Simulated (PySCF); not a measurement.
# The cost of calculations on CCl3InO

CCl3InO has 6 atoms, and is taken here as neutral and with spin multiplicity 1. A run at the MP2/def2-SVP level (108 basis functions) finished in 64 s in PySCF, on 1 thread of an Intel Xeon at 2.5 GHz (Skylake/Cascade Lake).

Neighbour distances: In–Cl 2.29 to 2.31 Å, In–C 2.55 Å, C–O 1.12 Å. Single points with forces, computed with PySCF 2.14.0. Settings: core potential. Hardware for each run: 1 thread of an Intel Xeon at 2.5 GHz (Skylake/Cascade Lake).
- BP86 (def2-TZVP, 223 functions): 11 min; energy −1684.53330 hartree, HOMO–LUMO gap 3.97 eV, dipole 1.79 D
- HF (def2-SVP, 108 functions): 32 s; energy −1680.07580 hartree, HOMO–LUMO gap 13.49 eV, dipole 2.04 D
- PBE0 (def2-SVP, 108 functions): 73 s; energy −1683.09377 hartree, HOMO–LUMO gap 6.24 eV, dipole 1.94 D
- MP2 (def2-SVP, 108 functions; 21 frozen orbitals): 64 s; energy −1680.84101 hartree, correlation energy −0.76521 hartree

At the same numerical settings on the same kind of machine, MP2/def2-SVP took about 0.88 times as long as PBE0/def2-SVP. A ratio under one can come from fewer iterations or a quieter host.

The MP2/def2-SVP run was launched with `OMP_NUM_THREADS=1 python calc.py`.

Times are wall-clock times, each measured once on a shared host, where other jobs can slow it. The results hold for the settings shown, and need not be converged.
